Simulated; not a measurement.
# What PBE and PBE0 cost for Ge5Se

Ge5Se has 6 atoms, and is taken here as neutral and with spin multiplicity 3, which need not be its ground state. A run at the PBE0-D4/def2-SVP level (192 basis functions) needed 22 s, on 4 threads of an Arm Neoverse V2. Every run below took under a minute.

Neighbour distances: Ge–Se 2.43 to 2.64 Å, Ge–Ge 2.34 to 2.93 Å. Single points, computed with an electronic-structure code. Settings: def2-SVP (192 functions); unrestricted; no search from other starts. Each run used 4 threads of an Arm Neoverse V2.

| Method | Energy (hartree) | Wall time | Notes |
| --- | --- | --- | --- |
| PBE-D4 | −12783.17084 | 8.5 s | started from an earlier run |
| r²SCAN-D4 | −12785.03247 | 20 s | started from an earlier run |
| PBE0-D4 | −12783.48147 | 22 s |  |

No ratio to PBE-D4 is drawn for r²SCAN-D4 or PBE0-D4, because of different settings or a start from an earlier run.

The PBE0-D4 run was launched with `dft run in.yaml --threads 4 --pin off --events-out ev --progress --plain --max-ram 4787MiB`.

Each time is the wall time of a single run on a shared host, where other jobs can slow it. The times of the program are those of a development build of December 2026. Results belong to these settings; their convergence is not shown here.
